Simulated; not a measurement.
# Timings for C3H2Zn: HF and r²SCAN

C3H2Zn (SMILES [CH]C#[C][ZnH]) has 6 atoms, and is taken here as neutral and with spin multiplicity 3, which need not be its ground state. A run at the r²SCAN-D4/def2-SVP level (83 basis functions) finished in 2.5 s, on 2 threads of an Arm Neoverse V2. Every run below took under ten seconds.

Neighbour distances: Zn–C 1.91 Å, C–C 1.25 to 1.28 Å, Zn–H 1.48 Å, C–H 1.05 Å. Single points, computed with an electronic-structure code. Settings: unrestricted. Each run used 2 threads of an Arm Neoverse V2.
- r²SCAN-D4 (def2-SVP, 83 functions; no search from other starts): 2.5 s; energy −1894.32061 hartree
- HF (STO-3G, 35 functions): 8.1 s; energy −1870.67262 hartree

No cost ratio is given, since the runs differ in settings. ⟨S²⟩ of the unrestricted determinant reaches 4.27, against 2.00 for a pure spin state.

The r²SCAN-D4/def2-SVP run was launched with `dft run input.yaml --threads 2 --pin off --max-ram 4350MiB --events-out events.jsonl --progress --plain --runs-dir runs`.

Times are wall-clock times, each measured once on a shared host, where other jobs can slow it. The times of the program are those of a development build of December 2026. Unless noted, its times include a search for a lower state from other starts. Results belong to these settings; their convergence is not shown here.
